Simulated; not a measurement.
# Timings for CH6AlFSi: HF and r²SCAN

CH6AlFSi (SMILES C[Si+](F)[AlH3-]) has 10 atoms, and is taken here as neutral and with spin multiplicity 1. A run at the r²SCAN-D4/def2-SVP level (94 basis functions) took 1.8 s, on 2 threads of an Arm Neoverse V1. Every run below took under ten seconds.

Neighbour distances include: Al–Si 2.51 Å, Si–F 1.62 Å, Si–C 1.91 Å, Al–H 1.57 to 1.60 Å. Single points, run with an electronic-structure code. Each run used 2 threads of an Arm Neoverse V1.
- r²SCAN-D4 (def2-SVP, 94 functions; no search from other starts): 1.8 s; energy −673.06615 hartree
- HF (STO-3G, 34 functions): 0.13 s; energy −663.50640 hartree

No ratio is drawn from the two times, since the runs differ in settings.

The r²SCAN-D4/def2-SVP run was launched with `dft run input.yaml --threads 2 --pin off --max-ram 4350MiB --events-out events.jsonl --progress --plain --runs-dir runs`.

Each time is the wall time of a single run on a host shared with other jobs, which makes it rough. The program was a development build of December 2026, and later builds may differ in speed. Unless noted, its times include a search for a lower state from other starts. The results hold for the settings shown, and need not be converged.
